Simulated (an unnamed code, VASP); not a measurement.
# The cost of calculations on LaSBr

The system is a crystal of composition LaSBr. A run at the r²SCAN level (6 atoms, 4×4×3 shifted k mesh) needed 2.3 min in VASP, with 1 MPI rank on an Intel Xeon Platinum 8259CL (Cascade Lake).

Starting cell: 6 atoms, space group P4/nmm, edges of 4.430, 4.430 and 7.866 Å, angles of 90°, 25.73 Å³ per atom. Relaxation of the atoms, run with the unnamed code. Further output: DOS, Bader charges, populations and fields on a grid. Settings: plane waves to 420 eV with fully relativistic PAW; a 4×4×4 k mesh; noncollinear spin; started from an earlier run; PBE+SOC on 2 threads of an Arm Neoverse V1. Result: gap 1.63 eV.

Another cell: 6 atoms, space group P4/nmm, edges of 4.354, 4.354 and 7.729 Å, angles of 90°, 24.42 Å³ per atom. Single point with forces and stress, computed with VASP 6.6.1. Settings: plane waves to 520 eV with PAW (Br, La, S); a 4×4×3 shifted k mesh; no spin polarisation. r²SCAN took 2.3 min with 1 MPI rank on an Intel Xeon Platinum 8259CL (Cascade Lake). Result: gap 3.07 eV, pressure 21.6 GPa, largest force 6.451 eV/Å.

The forces show that the atoms are well away from equilibrium. The time of r²SCAN includes a first step with PBE, which took 32 s.

Each step of the r²SCAN run was launched with `mpirun -np 1 vasp_std > vasp.out`.

Each time is the wall time of a single run on a shared host, where other jobs can slow it. Gaps are read on the k mesh, which can miss the band edges. Results belong to these settings; their convergence is not shown here.
